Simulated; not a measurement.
NaSiH2O at 6 levels of theory: results, times and hardware

NaSiH2O (SMILES [Na][O][SiH2+]) has 5 atoms, and is taken here with a charge of +1 and with spin multiplicity 1. A run at the CCSD(T)/def2-TZVPP level (133 basis functions) took 18 s, on 2 threads of an Arm Neoverse N1. Every run below took under a minute.

Neighbour distances: Si–O 1.53 Å, Na–O 2.12 Å, Si–H 1.48 Å. Single points, run with an electronic-structure code. Settings: def2-TZVPP (133 functions). Hardware for each run: 2 threads of an Arm Neoverse N1.

Method     Energy (hartree)  Correlation energy (hartree)  HOMO–LUMO gap (eV)  Wall time  Notes
PBE-D4     −527.74387        –                             –                   2.0 s
r²SCAN-D4  −527.99875        –                             –                   3.9 s
B3LYP-D4   −528.13194        –                             –                   2.9 s
PBE0-D4    −527.78440        –                             6.73                2.3 s
ωB97M-V    −528.03397        –                             –                   10 s
CCSD(T)    −527.27028        −0.54558                      –                   18 s       7 frozen orbitals

On like hardware and at like settings, r²SCAN-D4 took about 1.9 times as long as PBE-D4, ωB97M-V about 4.9 times and CCSD(T) about 8.5 times.

The CCSD(T) run was launched with:
    dft run in.yaml --threads 2 --pin off --events-out ev --progress --plain --max-ram 4352MiB

Each time is the wall time of a single run on a host shared with other jobs, which makes it rough. The program was a development build of December 2026, and later builds may differ in speed. Unless noted, its times include a search for a lower state from other starts. Results belong to these settings; their convergence is not shown here.
